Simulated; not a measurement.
# CHFOSi at 2 levels of theory: results, times and hardware

CHFOSi (SMILES OC#[Si]F) has 5 atoms, and is taken here as neutral and with spin multiplicity 1. A geometry optimisation at the B3LYP/def2-SVP level (65 basis functions) finished in 37 s, on 1 thread of an Arm Neoverse N1. Every run below took under a minute.

Neighbour distances at the start: Si–F 1.61 Å, Si–C 1.72 Å, C–O 1.33 Å, O–H 0.97 Å. Geometry optimisations, run with an electronic-structure code. Settings: def2-SVP (65 functions). Each run used 1 thread of an Arm Neoverse N1.
- PBE: 30 s; energy −502.56361 hartree, dipole 3.40 D
- B3LYP: 37 s; energy −502.93988 hartree, dipole 3.53 D

No cost ratio is given, since the runs differ in settings.

The B3LYP run was launched with `dft run input.yaml --threads 1 --pin off --max-ram 2048MiB --backend cpu --events-out ev --progress --plain --runs-dir out`.

Times are wall-clock times, each measured once on a shared host, where other jobs can slow it. The program was a development build of December 2026, and later builds may differ in speed. Unless noted, its times include a search for a lower state from other starts. The results hold for the settings shown, and need not be converged.
